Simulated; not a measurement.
# The cost of calculations on C2H5ClSi

C2H5ClSi has 9 atoms, and is taken here with a charge of +1 and with spin multiplicity 2. A run at the MP2/def2-SVP level (89 basis functions) finished in 2.2 s, on 1 thread of an Intel Xeon Platinum 8375C (Ice Lake). Every run below took under a minute.

Neighbour distances include: C–Cl 1.69 Å, Si–C 1.89 to 2.15 Å, C–C 1.46 Å, Si–H 1.47 to 1.48 Å. Single points, computed with an electronic-structure code. Settings: def2-SVP (89 functions); unrestricted. Each one ran with 1 thread of an Intel Xeon Platinum 8375C (Ice Lake).

| Method | Energy (hartree) | Correlation energy (hartree) | Wall time | Notes |
| --- | --- | --- | --- | --- |
| PBE | −827.81978 | – | 2.9 s |  |
| HF | −826.44737 | – | 2.0 s |  |
| B3LYP | −828.29716 | – | 3.9 s |  |
| ωB97M-V | −828.17021 | – | 20 s |  |
| MP2 | −826.93286 | −0.48549 | 2.2 s | 12 frozen orbitals |

No ratio to PBE is drawn for B3LYP, ωB97M-V or MP2, because of searches for a lower state. A busy host probably lengthened the run of ωB97M-V.

The MP2 run was launched with `dft run in.yaml --threads 1 --pin off --max-ram 3480MiB --events-out events.jsonl --progress --plain --runs-dir runs`.

Each time is the wall time of a single run on a host shared with other jobs, which makes it rough. The program was a development build of December 2026, and later builds may differ in speed. Unless noted, its times include a search for a lower state from other starts. The results hold for the settings shown, and need not be converged.
